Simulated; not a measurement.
# Timings for C3H6K: r²SCAN, CCSD(T) and more

C3H6K (SMILES C[C](C)[K]) has 10 atoms, and is taken here as neutral and with spin multiplicity 2. A run at the CCSD(T)/def2-SVP level (96 basis functions) needed 25 s, on 2 threads of an Arm Neoverse V2. Every run below took under a minute.

Neighbour distances: K–C 2.66 Å, C–C 1.51 Å, C–H 1.11 to 1.13 Å. Single points, run with an electronic-structure code. Settings: unrestricted. Hardware for each run: 2 threads of an Arm Neoverse V2.

| Method | Basis | Energy (hartree) | Correlation energy (hartree) | Dipole (D) | Wall time | Notes |
| --- | --- | --- | --- | --- | --- | --- |
| PBE0 | def2-TZVPD (201 functions) | −717.47652 | – | 8.27 | 12 s | also forces |
| MP2 | def2-TZVPP (210 functions) | −716.87134 | −0.67498 | – | 16 s | 8 frozen orbitals |
| CCSD(T) | def2-SVP (96 functions) | −716.52350 | −0.53013 | – | 25 s | 8 frozen orbitals |

No ratio to PBE0/def2-TZVPD is drawn for MP2/def2-TZVPP or CCSD(T)/def2-SVP, since the runs differ in settings.

Another geometry was used too. Neighbour distances: K–C 2.71 Å, C–C 1.51 Å, C–H 1.09 to 1.10 Å. Single point, run with an electronic-structure code. Settings: def2-SVP (96 functions); unrestricted; no search from other starts. r²SCAN-D4 took 4.2 s on 2 threads of an Arm Neoverse V2. Result: energy −717.47423 hartree.

The CCSD(T)/def2-SVP run was launched with `dft run input.yaml --threads 2 --pin off --max-ram 4350MiB --events-out events.jsonl --progress --plain --runs-dir runs`.

Times are wall-clock times, each measured once on a host shared with other jobs, which makes it rough. The times of the program are those of a development build of December 2026. Unless noted, its times include a search for a lower state from other starts. The results hold for the settings shown, and need not be converged.
